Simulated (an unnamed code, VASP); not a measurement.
# How long does HSE06 take for Ba3Zr2Ge9O9?

The system is an interface cell of composition Ba3Zr2Ge9O9. A run at the HSE06 level (23 atoms, 6×6×1 k mesh) finished in 76 s in the unnamed code, on one NVIDIA H100 GPU and 5 threads of an AMD EPYC 7R13 (Zen 3).

Cell: 23 atoms, edges of 4.074, 4.074 and 23.845 Å, angles of 90°. Single points, run with the unnamed code. Settings: a 6×6×1 k mesh; no spin polarisation. Each run used one NVIDIA H100 GPU and 5 threads of an AMD EPYC 7R13 (Zen 3).

| Method | Basis | Gap (eV) | Largest force (eV/Å) | Wall time | Notes |
| --- | --- | --- | --- | --- | --- |
| r²SCAN | PAW (an earlier set), 500 eV | 0.06 | 0.302 | 26 s | also forces |
| HSE06 | PAW (an earlier set), 420 eV | 0.47 | – | 76 s |  |

No ratio is drawn from the two times, since the runs differ in settings. A busy host probably lengthened the runs of r²SCAN and HSE06.

The cell is the same as above. Single point with forces, stress and fields on a grid, computed with VASP 6.6.1. Settings: plane waves to 520 eV with PAW (Ba_sv, Ge_d, O, Zr_sv); an 8×8×1 k mesh; no spin polarisation. PBE result: no gap, largest force 0.126 eV/Å.

Each time is the wall time of a single run on a shared host, where other jobs can slow it. Other jobs may have used the GPU too. The unnamed code was a development build of December 2026, and later builds may differ in speed. Gaps lie between the cell's highest filled and lowest empty level on the k mesh. Results belong to these settings; their convergence is not shown here.
